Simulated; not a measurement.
# The cost of calculations on CH2FSi2

CH2FSi2 has 6 atoms, and is taken here with a charge of +1 and with spin multiplicity 1. A run at the CCSD(T)/def2-TZVPP level (174 basis functions) needed 31 s, on 2 threads of an Arm Neoverse V2. Every run below took under a minute.

Neighbour distances: Si–F 1.60 Å, Si–C 1.78 to 2.04 Å, C–H 1.10 to 1.11 Å. Single points, run with an electronic-structure code. Settings: def2-TZVPP (174 functions). Each one ran with 2 threads of an Arm Neoverse V2.

| Method | Energy (hartree) | Correlation energy (hartree) | HOMO–LUMO gap (eV) | Wall time | Notes |
| --- | --- | --- | --- | --- | --- |
| PBE-D4 | −717.47101 | – | – | 1.9 s |  |
| r²SCAN-D4 | −717.77927 | – | – | 4.0 s |  |
| B3LYP-D4 | −717.95748 | – | – | 2.8 s |  |
| PBE0-D4 | −717.51875 | – | 3.70 | 2.6 s |  |
| ωB97M-V | −717.83966 | – | – | 8.5 s |  |
| CCSD(T) | −716.77669 | −0.64477 | – | 31 s | 12 frozen orbitals |

With matching settings and hardware, r²SCAN-D4 took about 2.1 times as long as PBE-D4, ωB97M-V about 4.5 times and CCSD(T) about 16 times.

The CCSD(T) run was launched with `dft run in.yaml --threads 2 --pin off --events-out ev --progress --plain --max-ram 4352MiB`.

Each time is the wall time of a single run on a shared host, where other jobs can slow it. The times of the program are those of a development build of December 2026. Unless noted, its times include a search for a lower state from other starts. Results belong to these settings; their convergence is not shown here.
